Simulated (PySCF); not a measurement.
# Timings for C3H10BN: PBE, B3LYP and more

C3H10BN (SMILES C=C[BH2-][NH2+]C) has 15 atoms, and is taken here as neutral and with spin multiplicity 1. An NMR calculation at the B3LYP/pcSseg-1 level (135 basis functions) finished in 9.6 s in PySCF, on 1 thread of an Intel Xeon Platinum 8375C (Ice Lake). Every run below took under a minute.

Neighbour distances include: C–N 1.46 Å, C–C 1.34 Å, B–N 1.62 Å, B–C 1.59 Å. NMR calculations, computed with PySCF 2.14.0 (with in-house routines). Settings: pcSseg-1 (135 functions); density fitting.
- KT2: 16 s on 1 thread of an Intel Xeon Platinum 8375C (Ice Lake); mean C shielding 86.5 ppm, mean H shielding 27.68 ppm, HOMO–LUMO gap 4.86 eV
- PBE: 16 s on 1 thread of an Intel Xeon Platinum 8375C (Ice Lake); mean C shielding 77.5 ppm, mean H shielding 27.64 ppm, HOMO–LUMO gap 4.95 eV
- B3LYP: 9.6 s on 1 thread of an Intel Xeon Platinum 8375C (Ice Lake); mean C shielding 75.3 ppm, mean H shielding 27.91 ppm, HOMO–LUMO gap 6.41 eV
- PBE0: 10 s on 1 thread of an Arm Neoverse V1; mean C shielding 80.5 ppm, mean H shielding 27.76 ppm, HOMO–LUMO gap 6.97 eV

At the same numerical settings on the same kind of machine, B3LYP took about 0.62 times as long as PBE. A ratio under one can come from fewer iterations or a quieter host. No ratio to PBE is drawn for PBE0, since the runs differ in hardware.

Times are wall-clock times, each measured once on a shared host, where other jobs can slow it. Results belong to these settings; their convergence is not shown here.
